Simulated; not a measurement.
GeSiNH8: results and run times by method

GeSiNH8 (SMILES [SiH3][NH2+][GeH3]) has 11 atoms, and is taken here with a charge of +1 and with spin multiplicity 3, which need not be its ground state. A run at the PBE0/def2-TZVPD level (206 basis functions) took 3.4 min, on 2 threads of an Intel Xeon at 2.5 GHz (Skylake/Cascade Lake).

Neighbour distances include: Ge–N 2.00 Å, Si–N 1.88 Å, Ge–H 1.52 Å, Si–H 1.48 Å. Single point, computed with an electronic-structure code. Settings: def2-TZVPD (206 functions); unrestricted. PBE0 took 3.4 min on 2 threads of an Intel Xeon at 2.5 GHz (Skylake/Cascade Lake). Result: energy −2425.13130 hartree.

Another geometry was used too. Neighbour distances include: Ge–N 1.99 Å, Si–N 1.89 Å, Ge–H 1.49 Å, Si–H 1.46 Å. Single point, run with an electronic-structure code. Settings: def2-SVP (104 functions); unrestricted; no search from other starts. r²SCAN-D4 took 34 s on 2 threads of an Intel Xeon at 2.5 GHz (Skylake/Cascade Lake). Result: energy −2425.09011 hartree.

A busy host probably lengthened the run of r²SCAN-D4.

The PBE0/def2-TZVPD run was launched with:
    dft run input.yaml --threads 2 --pin off --max-ram 4350MiB --events-out events.jsonl --progress --plain --runs-dir runs

Times are wall-clock times, each measured once on a shared host, where other jobs can slow it. The program was a development build of December 2026, and later builds may differ in speed. Unless noted, its times include a search for a lower state from other starts. Results belong to these settings; their convergence is not shown here.
